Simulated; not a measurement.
# Timings for C2H5Si: PBE, CCSD(T) and more

C2H5Si has 8 atoms, and is taken here with a charge of −1 and with spin multiplicity 1. A run at the CCSD(T)/def2-TZVPPD level (207 basis functions) took 52 s, on 2 threads of an Arm Neoverse V1.

Neighbour distances: Si–C 1.70 Å, C–C 1.50 Å, Si–H 1.50 to 1.53 Å, C–H 1.10 to 1.11 Å. Single points, run with an electronic-structure code. Settings: def2-TZVPPD (207 functions). Each run used 2 threads of an Arm Neoverse V1.
- PBE-D4: 2.3 s; energy −368.39841 hartree
- r²SCAN-D4: 4.4 s; energy −368.57415 hartree
- B3LYP-D4: 3.3 s; energy −368.69076 hartree
- PBE0-D4: 3.2 s; energy −368.42981 hartree, HOMO–LUMO gap 3.77 eV
- ωB97M-V: 11 s; energy −368.57742 hartree
- CCSD(T) (7 frozen orbitals): 52 s; energy −368.02672 hartree, correlation energy −0.54799 hartree

At the same numerical settings on the same kind of machine, r²SCAN-D4 took about 1.9 times as long as PBE-D4, ωB97M-V about 4.7 times and CCSD(T) about 23 times. The highest filled level lies above zero in at least one run, where the extra charge is then held only by the finite basis.

The CCSD(T) run was launched with `dft run in.yaml --threads 2 --pin off --events-out ev --progress --plain --max-ram 4352MiB`.

Times are wall-clock times, each measured once on a shared host, where other jobs can slow it. The times of the program are those of a development build of December 2026. Unless noted, its times include a search for a lower state from other starts. Results belong to these settings; their convergence is not shown here.
